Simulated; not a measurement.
# Timings for CH6FSi2: HF and r²SCAN

CH6FSi2 (SMILES [CH2-][SiH2][SiH2]F) has 10 atoms, and is taken here with a charge of −1 and with spin multiplicity 1. A run at the r²SCAN-D4/def2-SVPD level (139 basis functions) took 2.6 s, on 2 threads of an Arm Neoverse V2. Every run below took under ten seconds.

Neighbour distances include: Si–Si 2.33 Å, Si–F 1.66 Å, Si–C 1.81 Å, Si–H 1.49 to 1.52 Å. Single points, run with an electronic-structure code. Each run used 2 threads of an Arm Neoverse V2.

| Method | Basis | Energy (hartree) | Wall time | Notes |
| --- | --- | --- | --- | --- |
| r²SCAN-D4 | def2-SVPD (139 functions) | −720.17257 | 2.6 s | no search from other starts |
| HF | STO-3G (34 functions) | −709.91053 | 0.12 s |  |

No cost ratio is given, since the runs differ in settings.

The r²SCAN-D4/def2-SVPD run was launched with `dft run input.yaml --threads 2 --pin off --max-ram 4350MiB --events-out events.jsonl --progress --plain --runs-dir runs`.

Times are wall-clock times, each measured once on a host shared with other jobs, which makes it rough. The times of the program are those of a development build of December 2026. Unless noted, its times include a search for a lower state from other starts. The results hold for the settings shown, and need not be converged.
